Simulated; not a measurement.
# What PBE and PBE0 cost for C12H22

C12H22 (SMILES C#CCCCCCCCCCC) has 34 atoms, and is taken here as neutral and with spin multiplicity 3, which need not be its ground state. A run at the PBE0-D4/def2-SVP level (278 basis functions) finished in 37 s, on 4 threads of an Intel Xeon Platinum 8488C (Sapphire Rapids). Every run below took under a minute.

Neighbour distances: C–C 1.22 to 1.54 Å, C–H 1.07 to 1.11 Å. Single points, run with an electronic-structure code. Settings: def2-SVP (278 functions); unrestricted; no search from other starts. Each one ran with 4 threads of an Intel Xeon Platinum 8488C (Sapphire Rapids).

| Method | Energy (hartree) | Wall time | Notes |
| --- | --- | --- | --- |
| PBE-D4 | −469.27923 | 22 s | started from an earlier run |
| PBE0-D4 | −469.37390 | 37 s |  |

No cost ratio is given, since the runs differ in settings.

The PBE0-D4 run was launched with `dft run in.yaml --threads 4 --pin off --events-out ev --progress --plain --max-ram 6963MiB`.

Each time is the wall time of a single run on a shared host, where other jobs can slow it. The program was a development build of December 2026, and later builds may differ in speed. The results hold for the settings shown, and need not be converged.
